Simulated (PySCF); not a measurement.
# The cost of calculations on C2H2FNaO

C2H2FNaO has 7 atoms, and is taken here as neutral and with spin multiplicity 1. A run at the ωB97X-D3(BJ)/ma-def2-TZVP level (188 basis functions) finished in 12 s in PySCF, on 1 thread of an Intel Xeon at 2.7 GHz. Every run below took under a minute.

Neighbour distances include: Na–O 2.10 Å, Na–C 2.49 to 2.65 Å, C–F 1.36 Å, C–O 1.28 Å. Single points, computed with PySCF 2.14.0 (with in-house routines). Settings: density fitting. Hardware for each run: 1 thread of an Intel Xeon at 2.7 GHz.
- BP86-D3(BJ) (def2-SV(P), 75 functions): 6.7 s; energy −414.52031 hartree, HOMO–LUMO gap 1.87 eV, dipole 7.04 D
- ωB97X-D3(BJ) (ma-def2-TZVP, 188 functions): 12 s; energy −414.93860 hartree, HOMO–LUMO gap 6.83 eV, dipole 7.47 D

No cost ratio is given, since the runs differ in settings.

Times are wall-clock times, each measured once on a shared host, where other jobs can slow it. Results belong to these settings; their convergence is not shown here.
